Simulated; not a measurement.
# What HF and r²SCAN cost for GeSiHO

GeSiHO (SMILES [H+].[O-][Si]#[Ge-]) has 4 atoms, and is taken here with a charge of −1 and with spin multiplicity 1. A run at the r²SCAN-D4/def2-SVPD level (93 basis functions) took 1.2 s, on 2 threads of an Arm Neoverse V2. Every run below took under ten seconds.

Neighbour distances: Ge–Si 2.21 Å, Si–O 1.54 Å. No bond of normal length joins GeSiO and H, which come within 1.97 Å. Single points, computed with an electronic-structure code. Each one ran with 2 threads of an Arm Neoverse V2.

| Method | Basis | Energy (hartree) | Wall time | Notes |
| --- | --- | --- | --- | --- |
| r²SCAN-D4 | def2-SVPD (93 functions) | −2441.86723 | 1.2 s | no search from other starts |
| HF | STO-3G (33 functions) | −2411.41412 | 0.10 s |  |

No ratio is drawn from the two times, since the runs differ in settings.

The r²SCAN-D4/def2-SVPD run was launched with `dft run input.yaml --threads 2 --pin off --max-ram 4350MiB --events-out events.jsonl --progress --plain --runs-dir runs`.

Times are wall-clock times, each measured once on a shared host, where other jobs can slow it. The times of the program are those of a development build of December 2026. Unless noted, its times include a search for a lower state from other starts. The results hold for the settings shown, and need not be converged.
